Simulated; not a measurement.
# How long does PBE-QIDH take for C2H7AlGe?

C2H7AlGe has 11 atoms, and is taken here with a charge of −1 and with spin multiplicity 2. A run at the PBE-QIDH/6-31G* level (92 basis functions) took 3.0 s, on 4 threads of an Intel Xeon Platinum 8375C (Ice Lake).

Neighbour distances include: Al–Ge 2.37 Å, Ge–C 1.96 to 2.04 Å, Al–C 1.94 Å, Ge–H 1.54 Å. Single point, run with an electronic-structure code. Settings: 6-31G* (92 functions); unrestricted. PBE-QIDH (16 frozen orbitals) took 3.0 s on 4 threads of an Intel Xeon Platinum 8375C (Ice Lake). Result: energy −2398.55757 hartree.

Another geometry was used too. Neighbour distances include: Al–Ge 2.28 Å, Ge–C 1.88 to 1.96 Å, Al–C 1.86 Å, Ge–H 1.48 Å. The geometry need not be a minimum. Single point with forces, run with an electronic-structure code. Settings: 6-31G (72 functions); unrestricted. LDA took 1.1 s on 4 threads of an Intel Xeon Platinum 8375C (Ice Lake). Result: energy −2394.38700 hartree.

The PBE-QIDH/6-31G* run was launched with `dft run in.yaml --threads 4 --pin off --events-out ev --progress --plain --max-ram 10444MiB`.

Each time is the wall time of a single run on a shared host, where other jobs can slow it. The program was a development build of December 2026, and later builds may differ in speed. Unless noted, its times include a search for a lower state from other starts. The results hold for the settings shown, and need not be converged.
